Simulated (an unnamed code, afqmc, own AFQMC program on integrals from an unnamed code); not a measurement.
# What PBE cost for BO

BO has 2 atoms, and is taken here as neutral and with spin multiplicity 4, which need not be its ground state.

Neighbour distances: B–O 1.40 Å. The geometry need not be a minimum. Single points, computed with the unnamed code.

| Method | Basis | Energy (hartree) | Correlation energy (hartree) | Wall time | Hardware | Notes |
| --- | --- | --- | --- | --- | --- | --- |
| BLYP | cc-pVDZ (28 functions) | −99.80263 | – | 0.93 s | 1 thread, Arm Neoverse V2 | unrestricted |
| PBE | cc-pVDZ (28 functions) | −99.70181 | – | 0.93 s | 1 thread, Arm Neoverse V2 | unrestricted |
| r²SCAN | cc-pVDZ (28 functions) | −99.77902 | – | 2.8 s | 1 thread, Arm Neoverse V2 | unrestricted |
| HF | cc-pVDZ (28 functions) | −99.37823 | – | 0.18 s | 1 thread, Arm Neoverse V2 | unrestricted |
| B3LYP | cc-pVDZ (28 functions) | −99.82380 | – | 1.0 s | 1 thread, Arm Neoverse V2 | unrestricted |
| PBE0 | cc-pVDZ (28 functions) | −99.71063 | – | 0.78 s | 1 thread, Arm Neoverse V2 | unrestricted |
| ωB97M-V | cc-pVDZ (28 functions) | −99.78456 | – | 2.6 s | 1 thread, Arm Neoverse V2 | unrestricted |
| B2PLYP | cc-pVDZ (28 functions) | −99.73329 | – | 0.93 s | 1 thread, Arm Neoverse V2 | 2 frozen orbitals; unrestricted |
| MP2 | def2-SVPD (43 functions) | −99.47799 | −0.18113 | 0.39 s | 1 thread, Arm Neoverse V1 | no frozen orbitals; unrestricted; density fitting |
| RPA@PBE | cc-pVDZ (28 functions) | −99.67545 | −0.31267 | 1.4 s | 1 thread, Arm Neoverse V2 | 2 frozen orbitals; unrestricted |
| SC-NEVPT2(5,8) | 6-31G (18 functions) | −99.46143 | – | 1.7 s | 1 thread, Arm Neoverse V2 | frozen core; restricted open-shell |
| CCSD(T) | cc-pVDZ (28 functions) | −99.57433 | −0.19609 | 1.2 s | 1 thread, Arm Neoverse V2 | 2 frozen orbitals; unrestricted |
| CCSD(T) | def2-TZVPP (62 functions) | −99.66176 | −0.24859 | 6.0 s | 1 × NVIDIA H100 + 1 thread, AMD EPYC 7R13 (Zen 3) | 2 frozen orbitals; unrestricted |
| CCSD(T) | def2-QZVPP (114 functions) | −99.68504 | −0.26739 | 15 s | 4 threads, Arm Neoverse V2 | 2 frozen orbitals; unrestricted |
| full CI | 6-31G (18 functions) | −99.47283 | – | 13 s | 1 thread, Arm Neoverse V2 | 2 frozen orbitals; restricted open-shell |

No ratio to PBE/cc-pVDZ is drawn for the higher levels, because of different hardware or settings or searches for a lower state.

The geometry is the same as above. Single point, computed with afqmc (an in-house AFQMC program). Settings: cc-pVQZ (110 functions); unrestricted; 9 correlated electrons; integrals made beforehand; AFQMC/HF (phaseless, with the HF trial state; statistical error 1.21 millihartree) on one NVIDIA H100 GPU and 2 threads of an AMD EPYC 7R13 (Zen 3). Result: energy −99.68216 hartree.

Another geometry was used too. No bond of normal length joins B and O, which come within 3.86 Å. The geometry need not be a minimum. Single points, run with the unnamed code. Settings: 6-31G (18 functions); unrestricted.

| Method | Energy (hartree) | Correlation energy (hartree) | Wall time | Hardware | Notes |
| --- | --- | --- | --- | --- | --- |
| PBE | −99.57171 | – | 3.4 s | 1 thread, AMD EPYC 7R13 (Zen 3) |  |
| CCSDTQ | −99.40136 | −0.10097 | 51 s | 1 × NVIDIA H100 + 1 thread, AMD EPYC 7R13 (Zen 3) | 2 frozen orbitals |

No cost ratio is given, since the runs differ in hardware.

The AFQMC/HF/cc-pVQZ run was launched with `afqmc ham --method phaseless --trial hf --walkers 400 --populations 10 --least-time 40 --time-step 0.005 --steps-per-block 20 --equilibration-blocks 112 --max-blocks 4000 --target-error 0.0009000000000000001 --factor-cut 1e-05 --start spin_pure --seed 810 --taylor-order 6`.

Each time is the wall time of a single run on a shared host, where other jobs can slow it. Other jobs may have used the GPU too. The times of the unnamed code are those of a development build of December 2026. Unless noted, its times include a search for a lower state from other starts. The results hold for the settings shown, and need not be converged.
